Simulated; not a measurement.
# The cost of calculations on C2HFTe

C2HFTe (SMILES F[Te+]1[C][CH-]1) has 5 atoms, and is taken here as neutral and with spin multiplicity 1. A run at the r²SCAN-D4/def2-SVP level (73 basis functions) took 2.5 s, on 1 thread of an Arm Neoverse V1. Every run below took under ten seconds.

Neighbour distances: Te–F 1.99 Å, C–Te 2.13 to 2.18 Å, C–C 1.30 Å, C–H 1.07 Å. Single points, computed with an electronic-structure code. Hardware for each run: 1 thread of an Arm Neoverse V1.

| Method | Basis | Energy (hartree) | Wall time | Notes |
| --- | --- | --- | --- | --- |
| r²SCAN-D4 | def2-SVP (73 functions) | −444.41105 | 2.5 s | no search from other starts; core potential |
| HF | STO-3G (43 functions) | −6720.35334 | 0.46 s |  |

No cost ratio is given, since the runs differ in settings.

The r²SCAN-D4/def2-SVP run was launched with `dft run input.yaml --threads 1 --pin off --max-ram 2610MiB --events-out events.jsonl --progress --plain --runs-dir runs`.

Each time is the wall time of a single run on a shared host, where other jobs can slow it. The program was a development build of December 2026, and later builds may differ in speed. Unless noted, its times include a search for a lower state from other starts. Results belong to these settings; their convergence is not shown here.
